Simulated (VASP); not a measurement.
# Pr: results and run times by method

The system is a crystal of composition Pr. A run at the PBE0 level (1 atom, 2×2×2 k mesh) finished in 3.2 min in VASP, with 1 MPI rank on an Intel Xeon Platinum 8488C (Sapphire Rapids). Every run below took under five minutes.

Cell: 1 atom, space group Fm-3m, edges of 3.677 Å, angles of 60°, 35.15 Å³ per atom. Single points, computed with VASP 6.6.1. Settings: a 4×4×4 k mesh.

| Method | Basis | Gap (eV) | Pressure (GPa) | Wall time | Hardware | Notes |
| --- | --- | --- | --- | --- | --- | --- |
| PBE+SOC | PAW (Pr), 600 eV | – | −1.2 | 1.8 min | 1 MPI rank, Intel Xeon | noncollinear spin; also populations |
| r²SCAN | PAW (Pr), 800 eV | none | −4.7 | 2.2 min | 1 MPI rank, Intel Xeon Platinum 8259CL (Cascade Lake) | no spin polarisation |

No ratio is drawn from the two times, since the runs differ in hardware and settings. The time of r²SCAN includes a first step with PBE, which took 34 s.

Another cell: 1 atom, space group Fm-3m, edges of 3.623 Å, angles of 60°, 33.64 Å³ per atom. Single point with populations, run with VASP 6.6.1. Settings: plane waves to 520 eV with PAW (Pr); a 2×2×2 k mesh; spin-polarised. PBE0 took 3.2 min with 1 MPI rank on an Intel Xeon Platinum 8488C (Sapphire Rapids). Result: no gap, pressure −16.0 GPa, net moment 2.25 μB.

The time of PBE0 includes a first step with PBE, which took 10 s. A busy host probably lengthened the run of PBE0.

Each step of the PBE0 run was launched with `mpirun -np 1 vasp_std > vasp.out`.

Times are wall-clock times, each measured once on a host shared with other jobs, which makes it rough. The 2×2×2 and 4×4×4 meshes are coarse, and a denser one would cost more. Some runs may not have reached the lowest state. Results belong to these settings; their convergence is not shown here.
